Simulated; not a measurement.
# C5H7ClSi: results and run times by method

C5H7ClSi (SMILES CC1=C[SiH](Cl)C=C1) has 14 atoms, and is taken here as neutral and with spin multiplicity 1. A run at the CCSD(T)/def2-SVP level (141 basis functions) needed 31 s, on 2 threads of an Intel Xeon Platinum 8259CL (Cascade Lake). Every run below took under a minute.

Neighbour distances include: Si–Cl 2.09 Å, Si–C 1.87 to 1.88 Å, C–C 1.36 to 1.50 Å, Si–H 1.50 Å. Single points, computed with an electronic-structure code. Each one ran with 2 threads of an Intel Xeon Platinum 8259CL (Cascade Lake).
- MP2 (def2-TZVPP, 337 functions; 15 frozen orbitals): 18 s; energy −943.07647 hartree, correlation energy −1.10719 hartree
- CCSD(T) (def2-SVP, 141 functions; 15 frozen orbitals): 31 s; energy −942.48503 hartree, correlation energy −0.98839 hartree

No cost ratio is given, since the runs differ in settings.

Another geometry was used too. Neighbour distances include: Si–Cl 2.02 Å, Si–C 1.88 to 1.89 Å, C–C 1.34 to 1.49 Å, Si–H 1.46 Å. Single point, computed with an electronic-structure code. Settings: def2-SVP (141 functions); no search from other starts. r²SCAN-D4 took 3.3 s on 2 threads of an Intel Xeon Platinum 8259CL (Cascade Lake). Result: energy −943.90772 hartree, HOMO–LUMO gap 3.41 eV.

The CCSD(T)/def2-SVP run was launched with `dft run input.yaml --threads 2 --pin off --max-ram 5220MiB --events-out events.jsonl --progress --plain --runs-dir runs`.

Times are wall-clock times, each measured once on a host shared with other jobs, which makes it rough. The program was a development build of December 2026, and later builds may differ in speed. Unless noted, its times include a search for a lower state from other starts. Results belong to these settings; their convergence is not shown here.
